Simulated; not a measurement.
# C3H2FN3O2: results and run times by method

C3H2FN3O2 (SMILES O=C(O)c1nnc(F)[nH]1) has 11 atoms, and is taken here as neutral and with spin multiplicity 1. A run at the CCSD(T)/def2-SVP level (136 basis functions) finished in 91 s, on 2 threads of an Intel Xeon at 2.5 GHz (Skylake/Cascade Lake).

Neighbour distances include: C–F 1.30 Å, C–O 1.20 to 1.35 Å, N–N 1.35 Å, C–N 1.30 to 1.37 Å. Single points, computed with an electronic-structure code. Each one ran with 2 threads of an Intel Xeon at 2.5 GHz (Skylake/Cascade Lake).

| Method | Basis | Energy (hartree) | Correlation energy (hartree) | Wall time | Notes |
| --- | --- | --- | --- | --- | --- |
| MP2 | def2-TZVPP (307 functions) | −529.23009 | −1.75613 | 30 s | 9 frozen orbitals |
| CCSD(T) | def2-SVP (136 functions) | −528.31390 | −1.46989 | 91 s | 9 frozen orbitals |

No cost ratio is given, since the runs differ in settings.

Another geometry was used too. Neighbour distances include: C–F 1.31 Å, C–O 1.20 to 1.35 Å, N–N 1.33 Å, C–N 1.30 to 1.38 Å. Single point, computed with an electronic-structure code. Settings: def2-SVP (136 functions); no search from other starts. r²SCAN-D4 took 4.5 s on 2 threads of an Intel Xeon at 2.5 GHz (Skylake/Cascade Lake). Result: energy −529.39624 hartree, HOMO–LUMO gap 4.05 eV.

The CCSD(T)/def2-SVP run was launched with `dft run input.yaml --threads 2 --pin off --max-ram 5220MiB --events-out events.jsonl --progress --plain --runs-dir runs`.

Times are wall-clock times, each measured once on a shared host, where other jobs can slow it. The times of the program are those of a development build of December 2026. Unless noted, its times include a search for a lower state from other starts. The results hold for the settings shown, and need not be converged.
